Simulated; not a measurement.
What PBE and PBE0 cost for C6H18InN

C6H18InN has 26 atoms, and is taken here with a charge of +1 and with spin multiplicity 2. A run at the PBE0-D4/def2-TZVP level (375 basis functions) took 2.3 min, on 4 threads of an Arm Neoverse V1. Every run below took under five minutes.

Neighbour distances include: In–N 2.44 Å, In–C 2.21 Å, C–C 1.53 Å, N–H 1.02 Å. Single points, run with an electronic-structure code. Settings: def2-TZVP (375 functions); unrestricted; no search from other starts; core potential. Each one ran with 4 threads of an Arm Neoverse V1.

Method   Energy (hartree)  Wall time  Notes
PBE-D4   −483.79298        16 s       started from an earlier run
LC-ωPBE  −484.02960        46 s       started from an earlier run
PBE0-D4  −483.83418        2.3 min

No ratio to PBE-D4 is drawn for LC-ωPBE or PBE0-D4, because of different settings or a start from an earlier run.

The PBE0-D4 run was launched with:
    dft run in.yaml --threads 4 --pin off --events-out ev --progress --plain --max-ram 6963MiB

Times are wall-clock times, each measured once on a host shared with other jobs, which makes it rough. The times of the program are those of a development build of December 2026. The results hold for the settings shown, and need not be converged.
